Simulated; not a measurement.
What HF and r²SCAN cost for Ge2SiH3Cl

Ge2SiH3Cl has 7 atoms, and is taken here as neutral and with spin multiplicity 1. A run at the r²SCAN-D4/def2-SVP level (115 basis functions) needed 2.0 s, on 2 threads of an Intel Xeon 6975P-C (Granite Rapids). Every run below took under ten seconds.

Neighbour distances include: Ge–Ge 2.59 Å, Ge–Cl 2.39 to 2.41 Å, Ge–Si 2.32 Å, Ge–H 1.69 Å. Single points, run with an electronic-structure code. Each run used 2 threads of an Intel Xeon 6975P-C (Granite Rapids).

Method     Basis                     Energy (hartree)  HOMO–LUMO gap (eV)  Wall time  Notes
r²SCAN-D4  def2-SVP (115 functions)  −4904.68554       3.17                2.0 s      no search from other starts
HF         STO-3G (57 functions)     −4845.37192       –                   0.52 s

No ratio is drawn from the two times, since the runs differ in settings.

The r²SCAN-D4/def2-SVP run was launched with:
    dft run input.yaml --threads 2 --pin off --max-ram 4350MiB --events-out events.jsonl --progress --plain --runs-dir runs

Each time is the wall time of a single run on a shared host, where other jobs can slow it. The program was a development build of December 2026, and later builds may differ in speed. Unless noted, its times include a search for a lower state from other starts. The results hold for the settings shown, and need not be converged.
